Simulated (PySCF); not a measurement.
# The cost of calculations on C6H12O

C6H12O (SMILES CCC1CC1OC) has 19 atoms, and is taken here as neutral and with spin multiplicity 1. An NMR calculation at the PBE0/pcSseg-1 level (179 basis functions) finished in 53 s in PySCF, on 1 thread of an Intel Xeon at 2.5 GHz. Every run below took under a minute.

Neighbour distances: C–O 1.38 to 1.40 Å, C–C 1.49 to 1.52 Å, C–H 1.09 to 1.11 Å. NMR calculations, run with PySCF 2.14.0 (with in-house routines). Settings: pcSseg-1 (179 functions); density fitting. Each run used 1 thread of an Intel Xeon at 2.5 GHz.

| Method | Mean C shielding (ppm) | Mean H shielding (ppm) | HOMO–LUMO gap (eV) | Wall time | Notes |
| --- | --- | --- | --- | --- | --- |
| BHandHLYP | 154.0 | 29.89 | 10.71 | 38 s |  |
| PBE0 | 153.7 | 29.62 | 8.76 | 53 s | continuum solvent, chloroform |

No cost ratio is given, since the runs differ in settings.

Each time is the wall time of a single run on a host shared with other jobs, which makes it rough. Results belong to these settings; their convergence is not shown here.
